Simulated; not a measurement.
# Si2H2O: results and run times by method

Si2H2O (SMILES O=[SiH][SiH]) has 5 atoms, and is taken here as neutral and with spin multiplicity 3, which need not be its ground state. A run at the r²SCAN-D4/def2-SVP level (60 basis functions) finished in 1.4 s, on 1 thread of an Intel Xeon 6975P-C (Granite Rapids). Every run below took under ten seconds.

Neighbour distances: Si–Si 2.24 Å, Si–O 1.51 Å, Si–H 1.47 to 1.49 Å. Single points, run with an electronic-structure code. Settings: unrestricted. Each one ran with 1 thread of an Intel Xeon 6975P-C (Granite Rapids).
- r²SCAN-D4 (def2-SVP, 60 functions; no search from other starts): 1.4 s; energy −654.98408 hartree
- HF (STO-3G, 25 functions): 0.34 s; energy −646.06791 hartree

No cost ratio is given, since the runs differ in settings. ⟨S²⟩ of the unrestricted determinant reaches 2.48, against 2.00 for a pure spin state.

The r²SCAN-D4/def2-SVP run was launched with `dft run input.yaml --threads 1 --pin off --max-ram 2610MiB --events-out events.jsonl --progress --plain --runs-dir runs`.

Times are wall-clock times, each measured once on a shared host, where other jobs can slow it. The times of the program are those of a development build of December 2026. Unless noted, its times include a search for a lower state from other starts. Results belong to these settings; their convergence is not shown here.
